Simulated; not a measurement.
# W24SbS47: results and run times by method

The system is a supercell of composition W24SbS47 with a charge of +1 per cell. A run at the HSE06 level (72 atoms, 1×1×1 shifted k mesh) needed 77 s, on one NVIDIA H100 GPU and 4 threads of an AMD EPYC 7R13 (Zen 3), building on an earlier run. Every run below took under five minutes.

Cell: 72 atoms, edges of 10.833, 10.833 and 12.165 Å, angles of 90°, 90° and 120°, 17.17 Å³ per atom. Single points with forces, computed with an electronic-structure code. Settings: spin-polarised; total moment held. Each run used one NVIDIA H100 GPU and 4 threads of an AMD EPYC 7R13 (Zen 3).
- PBE (plane waves to 420 eV with PAW (an earlier set); 2×2×2 shifted mesh; started from an earlier run; also populations, field gradients and analysis of states): 26 s; no gap, largest force 0.300 eV/Å, net moment 2.00 μB
- r²SCAN (plane waves to 500 eV with PAW (an earlier set); 2×2×2 shifted mesh): 18 s; no gap, largest force 0.577 eV/Å, net moment 2.00 μB
- HSE06 (plane waves to 420 eV with PAW (an earlier set); 1×1×1 shifted mesh; started from an earlier run; also populations, field gradients and analysis of states): 77 s; largest force 0.515 eV/Å

No ratio to PBE is drawn for r²SCAN or HSE06, since the runs differ in settings. At one k point in this cell, the results of HSE06 may be off.

Times are wall-clock times, each measured once on a host shared with other jobs, which makes it rough. Other jobs may have used the GPU too. The times of the program are those of a development build of December 2026. With spin, its times can include a search for a lower state. The results hold for the settings shown, and need not be converged.
